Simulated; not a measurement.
# The cost of calculations on GaSiNH8O3

GaSiNH8O3 (SMILES [OH][Ga-]([OH])([OH])[NH2+][SiH3]) has 14 atoms, and is taken here as neutral and with spin multiplicity 1. A run at the CCSD(T)/def2-SVP level (146 basis functions) finished in 26 s, on 4 threads of an Intel Xeon Platinum 8375C (Ice Lake). Every run below took under a minute.

Neighbour distances include: Ga–O 1.81 to 1.82 Å, Ga–N 2.08 Å, Si–N 1.80 Å, Si–H 1.47 to 1.49 Å. Single points, computed with an electronic-structure code. Hardware for each run: 4 threads of an Intel Xeon Platinum 8375C (Ice Lake).

| Method | Basis | Energy (hartree) | Correlation energy (hartree) | HOMO–LUMO gap (eV) | Dipole (D) | Wall time | Notes |
| --- | --- | --- | --- | --- | --- | --- | --- |
| BLYP-D4 | def2-TZVPP (326 functions) | −2499.88953 | – | 4.92 | – | 7.0 s |  |
| revPBE-D4 | def2-TZVPP (326 functions) | −2499.59083 | – | 4.99 | – | 3.7 s |  |
| B97M-V | def2-TZVPP (326 functions) | −2499.33721 | – | 5.53 | – | 13 s |  |
| r²SCAN-D4 | def2-TZVPP (326 functions) | −2499.69224 | – | 5.79 | 2.97 | 10 s | also forces |
| HSE06-D4 | def2-TZVPP (326 functions) | −2499.16765 | – | 6.73 | – | 6.0 s |  |
| PBE0-D4 | def2-TZVPP (326 functions) | −2499.18869 | – | 7.51 | – | 7.5 s |  |
| ωB97X-V | def2-TZVPP (326 functions) | −2499.54991 | – | 11.95 | – | 13 s |  |
| B2PLYP | def2-TZVPP (326 functions) | −2499.19518 | – | – | – | 9.0 s | 18 frozen orbitals |
| MP2 | def2-TZVPP (326 functions) | −2497.48281 | −1.31807 | – | – | 7.5 s | 18 frozen orbitals |
| RPA@PBE | def2-TZVPP (326 functions) | −2498.13290 | −2.06678 | – | – | 15 s | 18 frozen orbitals |
| CCSD(T) | def2-SVP (146 functions) | −2496.58101 | −1.12883 | – | – | 26 s | 18 frozen orbitals |

On like hardware and at like settings, B2PLYP/def2-TZVPP took about 1.3 times as long as BLYP-D4/def2-TZVPP, MP2/def2-TZVPP about 1.1 times and RPA@PBE/def2-TZVPP about 2.1 times. No ratio to BLYP-D4/def2-TZVPP is drawn for r²SCAN-D4/def2-TZVPP or CCSD(T)/def2-SVP, since the runs differ in settings.

The CCSD(T)/def2-SVP run was launched with `dft run in.yaml --threads 4 --pin off --events-out ev --progress --plain --max-ram 11315MiB`.

Times are wall-clock times, each measured once on a host shared with other jobs, which makes it rough. The program was a development build of December 2026, and later builds may differ in speed. Unless noted, its times include a search for a lower state from other starts. Results belong to these settings; their convergence is not shown here.
